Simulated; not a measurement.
# C3H2MgO: results and run times by method

C3H2MgO has 7 atoms, and is taken here as neutral and with spin multiplicity 1. A run at the r²SCAN-D4/def2-SVP level (84 basis functions) took 1.5 s, on 1 thread of an Intel Xeon Platinum 8488C (Sapphire Rapids). Every run below took under ten seconds.

Neighbour distances include: Mg–O 1.99 Å, Mg–C 2.38 to 2.59 Å, C–O 1.24 Å, C–C 1.27 to 1.35 Å. Single points, run with an electronic-structure code. Hardware for each run: 1 thread of an Intel Xeon Platinum 8488C (Sapphire Rapids).

| Method | Basis | Energy (hartree) | Wall time | Notes |
| --- | --- | --- | --- | --- |
| r²SCAN-D4 | def2-SVP (84 functions) | −390.36215 | 1.5 s | no search from other starts |
| HF | STO-3G (31 functions) | −384.09396 | 0.18 s |  |

No ratio is drawn from the two times, since the runs differ in settings.

The r²SCAN-D4/def2-SVP run was launched with `dft run input.yaml --threads 1 --pin off --max-ram 2610MiB --events-out events.jsonl --progress --plain --runs-dir runs`.

Each time is the wall time of a single run on a host shared with other jobs, which makes it rough. The program was a development build of December 2026, and later builds may differ in speed. Unless noted, its times include a search for a lower state from other starts. Results belong to these settings; their convergence is not shown here.
